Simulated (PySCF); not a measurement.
# C3H13F3O3Si5: results and run times by method

C3H13F3O3Si5 (SMILES C=C[SiH](F)O[Si](C)(F)O[SiH]([SiH3])O[SiH2]F) has 27 atoms, and is taken here as neutral and with spin multiplicity 1. A run at the PBE0/def2-SVP level (281 basis functions) needed 40 s in PySCF, on 1 thread of an Intel Xeon 6975P-C (Granite Rapids). Every run below took under five minutes.

Neighbour distances include: Si–Si 2.29 Å, Si–F 1.61 Å, Si–O 1.60 to 1.64 Å, Si–C 1.88 Å. NMR calculation, run with PySCF 2.14.0 (with in-house routines). Settings: 6-31G* (242 functions); density fitting. mPW1PW91 took 76 s on 1 thread of an Intel Xeon 6975P-C (Granite Rapids). Result: mean C shielding 110.1 ppm, mean H shielding 28.34 ppm, HOMO–LUMO gap 7.63 eV.

The geometry is the same as above. Single point, computed with PySCF 2.14.0 (with in-house routines). Settings: def2-SVP (281 functions); density fitting. PBE0 took 40 s on 1 thread of an Intel Xeon 6975P-C (Granite Rapids). Result: energy −2093.01010 hartree, HOMO–LUMO gap 7.45 eV, dipole 1.94 D.

Each time is the wall time of a single run on a shared host, where other jobs can slow it. Results belong to these settings; their convergence is not shown here.
